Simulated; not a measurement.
# Timings for C2H12O2Si3: PBE and B3LYP

C2H12O2Si3 has 19 atoms, and is taken here as neutral and with spin multiplicity 1. A geometry optimisation at the B3LYP/STO-3G level (59 basis functions) needed 2.2 min, on 1 thread of an Arm Neoverse V1. Every run below took under five minutes.

Neighbour distances at the start include: Si–Si 2.22 Å, Si–O 1.68 Å, C–O 1.42 Å, Si–H 1.46 Å. Geometry optimisation, run with an electronic-structure code. Settings: STO-3G (59 functions). B3LYP took 2.2 min on 1 thread of an Arm Neoverse V1. Result: energy −1089.31534 hartree, dipole 1.21 D.

Neighbour distances at the start include: Si–Si 2.22 Å, Si–O 1.68 Å, C–O 1.42 Å, Si–H 1.46 Å. Geometry optimisation, computed with an electronic-structure code. Settings: STO-3G (59 functions). PBE took 3.0 min on 1 thread of an AMD EPYC 7R43 (Zen 3). Result: energy −1088.53843 hartree, dipole 1.50 D.

The B3LYP run was launched with `dft run input.yaml --threads 1 --pin off --max-ram 2048MiB --backend cpu --events-out ev --progress --plain --runs-dir out`.

Times are wall-clock times, each measured once on a host shared with other jobs, which makes it rough. The times of the program are those of a development build of December 2026. Unless noted, its times include a search for a lower state from other starts. Results belong to these settings; their convergence is not shown here.
